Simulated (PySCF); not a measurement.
The cost of calculations on SiPH5Br

SiPH5Br (SMILES [PH3+][SiH2]Br) has 8 atoms, and is taken here with a charge of +1 and with spin multiplicity 1. An NMR calculation at the PBE0/pcSseg-1 level (114 basis functions) took 6.7 s in PySCF, on 1 thread of an Arm Neoverse V2.

Neighbour distances: Si–Br 2.19 Å, Si–P 2.37 Å, P–H 1.38 Å, Si–H 1.45 Å. NMR calculations, computed with PySCF 2.14.0 (with in-house routines). Settings: density fitting. Each run used 1 thread of an Arm Neoverse V2.

Method  Basis                     Mean H shielding (ppm)  HOMO–LUMO gap (eV)  Wall time  Notes
PBE     def2-SVP (93 functions)   26.34                   5.22                7.9 s      also fields on a grid
PBE0    pcSseg-1 (114 functions)  26.33                   7.39                6.7 s      also field gradients
ωB97X   cc-pVDZ (88 functions)    26.67                   11.87               9.8 s      also field gradients

No ratio to PBE/def2-SVP is drawn for PBE0/pcSseg-1 or ωB97X/cc-pVDZ, since the runs differ in settings.

Times are wall-clock times, each measured once on a host shared with other jobs, which makes it rough. Results belong to these settings; their convergence is not shown here.
